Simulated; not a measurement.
# Si2N2H4F2: results and run times by method

Si2N2H4F2 (SMILES N[SiH]=N[SiH](F)F) has 10 atoms, and is taken here as neutral and with spin multiplicity 1. A run at the r²SCAN-D4/def2-SVP level (112 basis functions) needed 3.9 s, on 2 threads of an Intel Xeon at 2.5 GHz (Skylake/Cascade Lake). Every run below took under ten seconds.

Neighbour distances: Si–F 1.61 Å, Si–N 1.62 to 1.70 Å, Si–H 1.44 to 1.45 Å, N–H 1.00 Å. Single points, computed with an electronic-structure code. Each one ran with 2 threads of an Intel Xeon at 2.5 GHz (Skylake/Cascade Lake).

| Method | Basis | Energy (hartree) | Wall time | Notes |
| --- | --- | --- | --- | --- |
| r²SCAN-D4 | def2-SVP (112 functions) | −890.13560 | 3.9 s | no search from other starts |
| HF | STO-3G (42 functions) | −877.09924 | 0.76 s |  |

No cost ratio is given, since the runs differ in settings.

The r²SCAN-D4/def2-SVP run was launched with `dft run input.yaml --threads 2 --pin off --max-ram 4350MiB --events-out events.jsonl --progress --plain --runs-dir runs`.

Times are wall-clock times, each measured once on a shared host, where other jobs can slow it. The program was a development build of December 2026, and later builds may differ in speed. Unless noted, its times include a search for a lower state from other starts. The results hold for the settings shown, and need not be converged.
